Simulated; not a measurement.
# What HF and r²SCAN cost for C3H8MgSn

C3H8MgSn has 13 atoms, and is taken here as neutral and with spin multiplicity 1. A run at the r²SCAN-D4/def2-SVP level (126 basis functions) needed 6.6 s, on 2 threads of an Intel Xeon at 2.5 GHz (Skylake/Cascade Lake).

Neighbour distances: Mg–Sn 2.53 Å, C–C 1.32 to 1.49 Å, Sn–H 1.79 to 1.84 Å, C–H 1.08 to 1.10 Å. No bond of normal length joins C3H6 and MgSnH2, which come within 2.50 Å. Single points, run with an electronic-structure code. Each run used 2 threads of an Intel Xeon at 2.5 GHz (Skylake/Cascade Lake).
- r²SCAN-D4 (def2-SVP, 126 functions; no search from other starts; core potential): 6.6 s; energy −533.25828 hartree
- HF (STO-3G, 59 functions): 2.5 s; energy −6277.12533 hartree

No ratio is drawn from the two times, since the runs differ in settings.

The r²SCAN-D4/def2-SVP run was launched with `dft run input.yaml --threads 2 --pin off --max-ram 4350MiB --events-out events.jsonl --progress --plain --runs-dir runs`.

Times are wall-clock times, each measured once on a host shared with other jobs, which makes it rough. The program was a development build of December 2026, and later builds may differ in speed. Unless noted, its times include a search for a lower state from other starts. The results hold for the settings shown, and need not be converged.
